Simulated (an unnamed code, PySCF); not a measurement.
# C2H9FSi3 at 4 levels of theory: results, times and hardware

C2H9FSi3 has 15 atoms, and is taken here as neutral and with spin multiplicity 1. A run at the CCSD(T)/def2-SVP level (141 basis functions) needed 20 s in the unnamed code, on 4 threads of an Arm Neoverse V1.

Neighbour distances include: Si–Si 2.62 Å, Si–F 1.64 Å, Si–C 1.85 to 1.91 Å, Si–H 1.49 to 1.50 Å. Single points, run with the unnamed code. Each one ran with 4 threads of an Arm Neoverse V1.
- MP2 (def2-TZVPP, 345 functions; 18 frozen orbitals): 14 s; energy −1048.36277 hartree, correlation energy −0.96226 hartree
- CCSD(T) (def2-SVP, 141 functions; 18 frozen orbitals): 20 s; energy −1047.72416 hartree, correlation energy −0.85300 hartree

No cost ratio is given, since the runs differ in settings.

Another geometry was used too. Neighbour distances include: Si–Si 2.77 Å, Si–F 1.62 Å, Si–C 1.88 to 1.93 Å, Si–H 1.46 to 1.47 Å. NMR calculation with field gradients, computed with PySCF 2.14.0 (with in-house routines). Settings: pcSseg-1 (168 functions); density fitting; PBE0. Result: mean C shielding 190.1 ppm, mean H shielding 28.09 ppm, HOMO–LUMO gap 7.83 eV.

Neighbour distances include: Si–Si 2.77 Å, Si–F 1.62 Å, Si–C 1.88 to 1.93 Å, Si–H 1.46 to 1.47 Å. Single point, computed with the unnamed code. Settings: def2-SVP (141 functions); no search from other starts. r²SCAN-D4 took 2.1 s on 4 threads of an Arm Neoverse V1. Result: energy −1049.43013 hartree.

The CCSD(T)/def2-SVP run was launched with `dft run input.yaml --threads 4 --pin off --max-ram 7830MiB --events-out events.jsonl --progress --plain --runs-dir runs`.

Each time is the wall time of a single run on a host shared with other jobs, which makes it rough. The times of the unnamed code are those of a development build of December 2026. Unless noted, its times include a search for a lower state from other starts. Results belong to these settings; their convergence is not shown here.
